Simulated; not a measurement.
# The cost of calculations on BN2HCl

BN2HCl (SMILES N=[N+]=BCl) has 5 atoms, and is taken here with a charge of +1 and with spin multiplicity 1. A run at the CCSD(T)/def2-TZVPP level (149 basis functions) finished in 64 s, on 1 thread of an AMD EPYC (Zen 3). Every run below took under five minutes.

Neighbour distances: B–Cl 1.58 Å, N–N 1.19 Å, B–N 1.30 Å, N–H 1.04 Å. Single points, run with an electronic-structure code. Each run used 1 thread of an AMD EPYC (Zen 3).

| Method | Basis | Energy (hartree) | HOMO–LUMO gap (eV) | Wall time | Notes |
| --- | --- | --- | --- | --- | --- |
| r²SCAN-D4 | def2-SVP (65 functions) | −594.45140 | 1.03 | 2.4 s | no search from other starts |
| HF | STO-3G (25 functions) | −586.69651 | – | 0.33 s |  |

No ratio is drawn from the two times, since the runs differ in settings.

Another geometry was used too. Neighbour distances: B–Cl 1.64 Å, N–N 1.22 Å, B–N 1.33 Å, N–H 1.06 Å. Single point, computed with an electronic-structure code. Settings: def2-TZVPP (149 functions). CCSD(T) (8 frozen orbitals) took 64 s on 1 thread of an AMD EPYC (Zen 3). Result: energy −594.10552 hartree, correlation energy −0.70528 hartree.

The CCSD(T)/def2-TZVPP run was launched with `dft run input.yaml --threads 1 --pin off --max-ram 2610MiB --events-out events.jsonl --progress --plain --runs-dir runs`.

Times are wall-clock times, each measured once on a shared host, where other jobs can slow it. The times of the program are those of a development build of December 2026. Unless noted, its times include a search for a lower state from other starts. The results hold for the settings shown, and need not be converged.
